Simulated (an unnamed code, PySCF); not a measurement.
# How long does CCSD(T) take for SnHBr2F?

SnHBr2F (SMILES [F][SnH]([Br])[Br]) has 5 atoms, and is taken here as neutral and with spin multiplicity 1. A run at the CCSD(T)/def2-SVP level (109 basis functions) finished in 93 s in the unnamed code, on 1 thread of an Arm Neoverse V1.

Neighbour distances: Sn–Br 2.44 Å, Sn–F 1.90 Å, Sn–H 1.69 Å. Single points with forces, run with PySCF 2.14.0. Hardware for each run: 1 thread of an Intel Xeon at 2.7 GHz.

| Method | Basis | Energy (hartree) | Correlation energy (hartree) | HOMO–LUMO gap (eV) | Dipole (D) | Notes |
| --- | --- | --- | --- | --- | --- | --- |
| BLYP | def2-SVP (109 functions) | −5462.43678 | – | 4.17 | 2.08 | core potential |
| HF | def2-SVP (109 functions) | −5457.60449 | – | 13.21 | 2.69 | core potential |
| B3LYP | def2-SVP (109 functions) | −5462.57926 | – | 5.92 | 2.27 | core potential |
| PBE0 | def2-SVP (109 functions) | −5461.77296 | – | 6.50 | 2.34 | core potential |
| MP2 | STO-3G (69 functions) | −11151.44923 | −0.05288 | – | – | 37 frozen orbitals |

On like hardware and at like settings, PBE0/def2-SVP took about as long as BLYP/def2-SVP. No ratio to BLYP/def2-SVP is drawn for MP2/STO-3G, since the runs differ in settings.

The geometry is the same as above. Single points, run with the unnamed code. Settings: def2-SVP (109 functions); core potential. Each run used 1 thread of an Arm Neoverse V1.

| Method | Energy (hartree) | Correlation energy (hartree) | HOMO–LUMO gap (eV) | Wall time | Notes |
| --- | --- | --- | --- | --- | --- |
| HF | −5457.60449 | – | 13.21 | 7.2 s |  |
| MP2 | −5458.35582 | −0.75133 | – | 9.3 s | 23 frozen orbitals |
| CCSD(T) | −5458.38339 | −0.77890 | – | 93 s | 23 frozen orbitals |

With matching settings and hardware, MP2 took about 1.3 times as long as HF. No ratio to HF is drawn for CCSD(T), since the runs differ in settings. MP2 gives 96 % of the correlation energy of CCSD(T).

The CCSD(T)/def2-SVP run was launched with `dft run molecule.yaml --threads 1 --pin off --max-ram 2610MiB --events-out events.jsonl --progress --plain --runs-dir runs`.

Each time is the wall time of a single run on a shared host, where other jobs can slow it. The times of the unnamed code are those of a development build of December 2026. Unless noted, its times include a search for a lower state from other starts. The results hold for the settings shown, and need not be converged.
